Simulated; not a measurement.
# B24O35Cl: results and run times by method

The system is a supercell of composition B24O35Cl with a charge of −1 per cell. A run at the HSE06 level (60 atoms, 1×1×1 shifted k mesh) finished in 94 s, on 8 threads of an Intel Xeon Platinum 8375C (Ice Lake), building on an earlier run. Every run below took under five minutes.

Cell: 60 atoms, edges of 11.257, 11.257 and 9.429 Å, angles of 131.3°, 131.3° and 84°, 9.13 Å³ per atom. Single points with forces, computed with an electronic-structure code. Settings: spin-polarised; total moment held. Hardware for each run: 8 threads of an Intel Xeon Platinum 8375C (Ice Lake).

| Method | Basis | k mesh | Gap (eV) | Largest force (eV/Å) | Net moment (μB) | Wall time | Notes |
| --- | --- | --- | --- | --- | --- | --- | --- |
| PBEsol | PAW (an earlier set), 420 eV | 2×2×2 shifted | none | 0.087 | 2.00 | 22 s | started from an earlier run; also populations, field gradients and analysis of states |
| r²SCAN | PAW (an earlier set), 500 eV | 1×1×1 shifted | 0.13 | 0.425 | 2.00 | 16 s |  |
| HSE06 | PAW (an earlier set), 420 eV | 1×1×1 shifted | 0.67 | 0.504 | 2.00 | 94 s | started from an earlier run; also populations, field gradients and analysis of states |

No ratio to PBEsol is drawn for r²SCAN or HSE06, since the runs differ in settings.

The HSE06 run was launched with `dft run input.yaml --threads 8 --pin off --max-ram 19783MiB --backend cpu --events-out ev --progress --plain --runs-dir out`.

Times are wall-clock times, each measured once on a host shared with other jobs, which makes it rough. The times of the program are those of a development build of December 2026. With spin, its times can include a search for a lower state. Gaps lie between the cell's highest filled and lowest empty level on the k mesh. The 1×1×1 and 2×2×2 meshes are coarse, and a denser one would cost more. Results belong to these settings; their convergence is not shown here.
